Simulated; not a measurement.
# C3H3BBrNS: results and run times by method

C3H3BBrNS (SMILES Bc1ncc(Br)s1) has 10 atoms, and is taken here as neutral and with spin multiplicity 1. A run at the CCSD(T)/def2-SVP level (135 basis functions) needed 17 s, on 2 threads of an Intel Xeon 6975P-C (Granite Rapids). Every run below took under a minute.

Neighbour distances include: C–Br 1.87 Å, C–S 1.72 to 1.77 Å, C–N 1.32 to 1.35 Å, C–C 1.39 Å. Single points, computed with an electronic-structure code. Each run used 2 threads of an Intel Xeon 6975P-C (Granite Rapids).

| Method | Basis | Energy (hartree) | Correlation energy (hartree) | Wall time | Notes |
| --- | --- | --- | --- | --- | --- |
| MP2 | def2-TZVPP (287 functions) | −3165.68874 | −1.21988 | 14 s | 19 frozen orbitals |
| CCSD(T) | def2-SVP (135 functions) | −3164.86141 | −1.06878 | 17 s | 19 frozen orbitals |

No ratio is drawn from the two times, since the runs differ in settings.

Another geometry was used too. Neighbour distances include: C–Br 1.87 Å, C–S 1.72 to 1.78 Å, C–N 1.30 to 1.33 Å, C–C 1.38 Å. Single point, computed with an electronic-structure code. Settings: def2-SVP (135 functions); no search from other starts. r²SCAN-D4 took 2.0 s on 2 threads of an Intel Xeon 6975P-C (Granite Rapids). Result: energy −3167.31383 hartree, HOMO–LUMO gap 3.42 eV.

The CCSD(T)/def2-SVP run was launched with `dft run input.yaml --threads 2 --pin off --max-ram 5220MiB --events-out events.jsonl --progress --plain --runs-dir runs`.

Times are wall-clock times, each measured once on a shared host, where other jobs can slow it. The times of the program are those of a development build of December 2026. Unless noted, its times include a search for a lower state from other starts. The results hold for the settings shown, and need not be converged.
